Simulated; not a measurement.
# What MP2 and CCSD(T) cost for C2H4F3Si

C2H4F3Si (SMILES F[Si]1(F)CC[F+]1) has 10 atoms, and is taken here with a charge of +1 and with spin multiplicity 1. A run at the CCSD(T)/def2-SVP level (108 basis functions) finished in 8.1 s, on 2 threads of an Intel Xeon 6975P-C (Granite Rapids). Every run below took under ten seconds.

Neighbour distances include: Si–F 1.57 to 1.78 Å, Si–C 1.85 Å, C–F 1.61 Å, C–C 1.50 Å. Single points, computed with an electronic-structure code. Each run used 2 threads of an Intel Xeon 6975P-C (Granite Rapids).

| Method | Basis | Energy (hartree) | Correlation energy (hartree) | Wall time | Notes |
| --- | --- | --- | --- | --- | --- |
| MP2 | def2-TZVPP (253 functions) | −666.53561 | −1.17675 | 4.8 s | 10 frozen orbitals |
| CCSD(T) | def2-SVP (108 functions) | −665.72695 | −0.96279 | 8.1 s | 10 frozen orbitals |

No ratio is drawn from the two times, since the runs differ in settings.

The CCSD(T)/def2-SVP run was launched with `dft run input.yaml --threads 2 --pin off --max-ram 4350MiB --events-out events.jsonl --progress --plain --runs-dir runs`.

Times are wall-clock times, each measured once on a shared host, where other jobs can slow it. The program was a development build of December 2026, and later builds may differ in speed. Unless noted, its times include a search for a lower state from other starts. Results belong to these settings; their convergence is not shown here.
